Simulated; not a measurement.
# The cost of calculations on C3H9NOSi2

C3H9NOSi2 (SMILES CC#C[SiH2]O[SiH2]N) has 16 atoms, and is taken here as neutral and with spin multiplicity 1. A run at the CCSD(T)/def2-SVP level (151 basis functions) took 30 s, on 4 threads of an Arm Neoverse V1. Every run below took under a minute.

Neighbour distances include: Si–O 1.67 to 1.69 Å, Si–N 1.73 Å, Si–C 1.84 Å, C–C 1.23 to 1.45 Å. Single points, computed with an electronic-structure code. Hardware for each run: 4 threads of an Arm Neoverse V1.

| Method | Basis | Energy (hartree) | Correlation energy (hartree) | Wall time | Notes |
| --- | --- | --- | --- | --- | --- |
| MP2 | def2-TZVPP (365 functions) | −827.40643 | −1.16969 | 10 s | 15 frozen orbitals |
| CCSD(T) | def2-SVP (151 functions) | −826.76629 | −1.03803 | 30 s | 15 frozen orbitals |

No cost ratio is given, since the runs differ in settings.

Another geometry was used too. Neighbour distances include: Si–O 1.62 to 1.63 Å, Si–N 1.72 Å, Si–C 1.85 Å, C–C 1.21 to 1.45 Å. Single point, run with an electronic-structure code. Settings: def2-SVP (151 functions); no search from other starts. r²SCAN-D4 took 1.8 s on 4 threads of an Arm Neoverse V1. Result: energy −828.18818 hartree.

The CCSD(T)/def2-SVP run was launched with `dft run input.yaml --threads 4 --pin off --max-ram 7830MiB --events-out events.jsonl --progress --plain --runs-dir runs`.

Times are wall-clock times, each measured once on a shared host, where other jobs can slow it. The times of the program are those of a development build of December 2026. Unless noted, its times include a search for a lower state from other starts. Results belong to these settings; their convergence is not shown here.
